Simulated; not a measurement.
# C3H9BS at 3 levels of theory: results, times and hardware

C3H9BS (SMILES CCC1[BH2-][SH+]1) has 14 atoms, and is taken here as neutral and with spin multiplicity 1. A run at the CCSD(T)/def2-SVP level (119 basis functions) needed 6.0 s, on 2 threads of an Intel Xeon 6975P-C (Granite Rapids). Every run below took under ten seconds.

Neighbour distances include: C–S 1.90 Å, B–S 2.09 Å, C–C 1.51 to 1.52 Å, B–C 1.56 Å. Single points, run with an electronic-structure code. Each run used 2 threads of an Intel Xeon 6975P-C (Granite Rapids).
- MP2 (def2-TZVPP, 292 functions; 9 frozen orbitals): 5.4 s; energy −541.92521 hartree, correlation energy −0.82289 hartree
- CCSD(T) (def2-SVP, 119 functions; 9 frozen orbitals): 6.0 s; energy −541.56544 hartree, correlation energy −0.75516 hartree

No cost ratio is given, since the runs differ in settings.

Another geometry was used too. Neighbour distances include: C–S 1.87 Å, B–S 2.02 Å, C–C 1.51 to 1.53 Å, B–C 1.57 Å. Single point, computed with an electronic-structure code. Settings: def2-SVP (119 functions); no search from other starts. r²SCAN-D4 took 0.98 s on 2 threads of an Intel Xeon 6975P-C (Granite Rapids). Result: energy −542.41098 hartree, HOMO–LUMO gap 6.40 eV.

The CCSD(T)/def2-SVP run was launched with `dft run input.yaml --threads 2 --pin off --max-ram 5220MiB --events-out events.jsonl --progress --plain --runs-dir runs`.

Each time is the wall time of a single run on a host shared with other jobs, which makes it rough. The times of the program are those of a development build of December 2026. Unless noted, its times include a search for a lower state from other starts. The results hold for the settings shown, and need not be converged.
